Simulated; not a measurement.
# What HF and r²SCAN cost for C4H5NSSe

C4H5NSSe (SMILES CSc1c[se]cn1) has 12 atoms, and is taken here as neutral and with spin multiplicity 1. A run at the r²SCAN-D4/def2-SVP level (145 basis functions) finished in 2.6 s, on 4 threads of an Arm Neoverse V1. Every run below took under ten seconds.

Neighbour distances include: C–Se 1.85 to 1.88 Å, C–S 1.75 to 1.81 Å, C–N 1.28 to 1.35 Å, C–C 1.37 Å. Single points, run with an electronic-structure code. Each run used 4 threads of an Arm Neoverse V1.

| Method | Basis | Energy (hartree) | Wall time | Notes |
| --- | --- | --- | --- | --- |
| r²SCAN-D4 | def2-SVP (145 functions) | −3009.18844 | 2.6 s | no search from other starts |
| HF | STO-3G (57 functions) | −2972.97961 | 0.32 s |  |

No cost ratio is given, since the runs differ in settings.

The r²SCAN-D4/def2-SVP run was launched with `dft run input.yaml --threads 4 --pin off --max-ram 7830MiB --events-out events.jsonl --progress --plain --runs-dir runs`.

Times are wall-clock times, each measured once on a host shared with other jobs, which makes it rough. The times of the program are those of a development build of December 2026. Unless noted, its times include a search for a lower state from other starts. Results belong to these settings; their convergence is not shown here.
